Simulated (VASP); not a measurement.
# Te3O: results and run times by method

The system is a periodic cell of composition Te3O. A run at the r²SCAN level (4 atoms, 12×8×6 k mesh) took 38 min in VASP, with 1 MPI rank on an Intel Xeon.

Cell: 4 atoms, edges of 3.242, 4.507 and 7.781 Å, angles of 99.5°, 89.9° and 90.2°, 28.04 Å³ per atom. Single points with forces and stress, computed with VASP 6.6.1. Settings: a 12×8×6 k mesh; no spin polarisation. Each one ran with 1 MPI rank on an Intel Xeon.

| Method | Basis | Gap (eV) | Pressure (GPa) | Largest force (eV/Å) | Wall time |
| --- | --- | --- | --- | --- | --- |
| PBE | PAW (O, Te), 600 eV | none | −0.1 | 0.073 | 9.0 min |
| r²SCAN | PAW (O, Te), 660 eV | none | −1.5 | 0.529 | 38 min |

No ratio is drawn from the two times, since the runs differ in settings. The time of r²SCAN includes a first step with PBE, which took 8.0 min.

Each step of the r²SCAN run was launched with `mpirun -np 1 vasp_std > vasp.out`.

Each time is the wall time of a single run on a host shared with other jobs, which makes it rough. Results belong to these settings; their convergence is not shown here.
